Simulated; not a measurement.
# Timings for C2H6AlI: HF and r²SCAN

C2H6AlI (SMILES C[CH]1[AlH2-][I+]1) has 10 atoms, and is taken here as neutral and with spin multiplicity 1. A run at the r²SCAN-D4/def2-SVP level (102 basis functions) finished in 2.3 s, on 2 threads of an Arm Neoverse V1. Every run below took under ten seconds.

Neighbour distances include: Al–I 2.68 Å, C–I 2.32 Å, Al–C 2.03 Å, C–C 1.51 Å. Single points, run with an electronic-structure code. Each one ran with 2 threads of an Arm Neoverse V1.
- r²SCAN-D4 (def2-SVP, 102 functions; no search from other starts; core potential): 2.3 s; energy −619.84055 hartree
- HF (STO-3G, 52 functions): 0.42 s; energy −7168.01277 hartree

No ratio is drawn from the two times, since the runs differ in settings.

The r²SCAN-D4/def2-SVP run was launched with `dft run input.yaml --threads 2 --pin off --max-ram 4350MiB --events-out events.jsonl --progress --plain --runs-dir runs`.

Times are wall-clock times, each measured once on a host shared with other jobs, which makes it rough. The program was a development build of December 2026, and later builds may differ in speed. Unless noted, its times include a search for a lower state from other starts. Results belong to these settings; their convergence is not shown here.
